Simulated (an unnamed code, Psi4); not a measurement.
# TaOCl3 at 13 levels of theory: results, times and hardware

TaOCl3 (SMILES [O]=[Ta]([Cl])([Cl])[Cl]) has 5 atoms, and is taken here as neutral and with spin multiplicity 1. A run at the CCSD(T)/def2-TZVPP level (213 basis functions) took 2.3 min in the unnamed code, on 4 threads of an Arm Neoverse V2.

Neighbour distances: Ta–Cl 2.28 Å, Ta–O 1.70 Å. Single points, run with the unnamed code. Settings: core potential. Each one ran with 4 threads of an Arm Neoverse V2.

| Method | Basis | Energy (hartree) | Correlation energy (hartree) | HOMO–LUMO gap (eV) | Dipole (D) | Wall time | Notes |
| --- | --- | --- | --- | --- | --- | --- | --- |
| LDA | def2-TZVPP (213 functions) | −1508.13134 | – | 4.73 | – | 1.3 s |  |
| revPBE-D4 | def2-TZVPP (213 functions) | −1513.01716 | – | 4.82 | – | 2.3 s |  |
| B97M-V | def2-TZVPP (213 functions) | −1512.84135 | – | 5.37 | – | 9.0 s |  |
| r²SCAN-D4 | def2-TZVPP (213 functions) | −1513.12743 | – | 5.26 | 1.56 | 5.5 s | also forces |
| HSE06-D4 | def2-TZVPP (213 functions) | −1512.64439 | – | 6.23 | – | 3.6 s |  |
| PBE0-D4 | def2-TZVPP (213 functions) | −1512.67132 | – | 7.01 | – | 3.1 s |  |
| r²SCAN0-D4 | def2-TZVPP (213 functions) | −1513.04020 | – | 7.32 | – | 6.5 s |  |
| PBE-QIDH | def2-TZVPP (213 functions) | −1512.32003 | – | – | – | 5.5 s | 16 frozen orbitals |
| MP2 | def2-QZVPP (348 functions) | −1511.49282 | −1.34571 | – | – | 10 s | 16 frozen orbitals |
| RPA@PBE | def2-TZVPP (213 functions) | −1511.85101 | −1.83021 | – | – | 4.6 s | 16 frozen orbitals |
| CCSD(T) | def2-TZVPP (213 functions) | −1511.39000 | −1.28535 | – | – | 2.3 min | 16 frozen orbitals |

On like hardware and at like settings, PBE-QIDH/def2-TZVPP took about 4.4 times as long as LDA/def2-TZVPP, RPA@PBE/def2-TZVPP about 3.7 times and CCSD(T)/def2-TZVPP about 110 times. No ratio to LDA/def2-TZVPP is drawn for r²SCAN-D4/def2-TZVPP or MP2/def2-QZVPP, since the runs differ in settings.

Neighbour distances: Ta–Cl 2.28 Å, Ta–O 1.70 Å. Single points, computed with Psi4 1.11. Settings: density fitting; core potential. Each run used 2 threads of an Intel Xeon 6975P-C (Granite Rapids).

| Method | Basis | Energy (hartree) | Correlation energy (hartree) | HOMO–LUMO gap (eV) | Dipole (D) | Notes |
| --- | --- | --- | --- | --- | --- | --- |
| PBE-D4 | def2-TZVPP (213 functions) | −1512.62135 | – | 4.80 | 1.52 |  |
| r²SCAN-D4 | def2-TZVPP (213 functions) | −1513.12712 | – | 5.26 | 1.56 |  |
| ωB97M-V | def2-TZVPP (213 functions) | −1513.03803 | – | 11.35 | 1.64 |  |
| MP2 | def2-QZVPP (348 functions) | −1511.49234 | −1.34539 | – | – | 16 frozen orbitals; density fitting for correlation |
| CCSD(T) | def2-TZVPP (213 functions) | −1511.39137 | −1.28678 | – | – | 16 frozen orbitals; density fitting for correlation |

No ratio to PBE-D4/def2-TZVPP is drawn for the higher levels, since the runs differ in settings.

The CCSD(T)/def2-TZVPP (unnamed code) run was launched with `dft run in.yaml --threads 4 --pin off --events-out ev --progress --plain --max-ram 10444MiB`.

Times are wall-clock times, each measured once on a shared host, where other jobs can slow it. The times of the unnamed code are those of a development build of December 2026. Unless noted, its times include a search for a lower state from other starts. Results belong to these settings; their convergence is not shown here.
